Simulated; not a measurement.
# What r²SCAN and CCSD(T) cost for C6H7F2

C6H7F2 (SMILES FCC1CC=C[C+]1F) has 15 atoms, and is taken here with a charge of +1 and with spin multiplicity 1. A run at the CCSD(T)/def2-SVP level (147 basis functions) took 40 s, on 4 threads of an Arm Neoverse V1. Every run below took under a minute.

Neighbour distances: C–F 1.28 to 1.37 Å, C–C 1.38 to 1.54 Å, C–H 1.09 to 1.11 Å. Single points, computed with an electronic-structure code. Hardware for each run: 4 threads of an Arm Neoverse V1.

| Method | Basis | Energy (hartree) | Correlation energy (hartree) | Wall time | Notes |
| --- | --- | --- | --- | --- | --- |
| MP2 | def2-TZVPP (346 functions) | −431.47848 | −1.42903 | 9.0 s | 8 frozen orbitals |
| CCSD(T) | def2-SVP (147 functions) | −430.77646 | −1.23484 | 40 s | 8 frozen orbitals |

No cost ratio is given, since the runs differ in settings.

Another geometry was used too. Neighbour distances: C–F 1.29 to 1.36 Å, C–C 1.38 to 1.55 Å, C–H 1.08 to 1.10 Å. Single point, computed with an electronic-structure code. Settings: def2-SVP (147 functions); no search from other starts. r²SCAN-D4 took 1.9 s on 4 threads of an Arm Neoverse V1. Result: energy −431.67562 hartree.

The CCSD(T)/def2-SVP run was launched with `dft run input.yaml --threads 4 --pin off --max-ram 7830MiB --events-out events.jsonl --progress --plain --runs-dir runs`.

Each time is the wall time of a single run on a host shared with other jobs, which makes it rough. The times of the program are those of a development build of December 2026. Unless noted, its times include a search for a lower state from other starts. The results hold for the settings shown, and need not be converged.
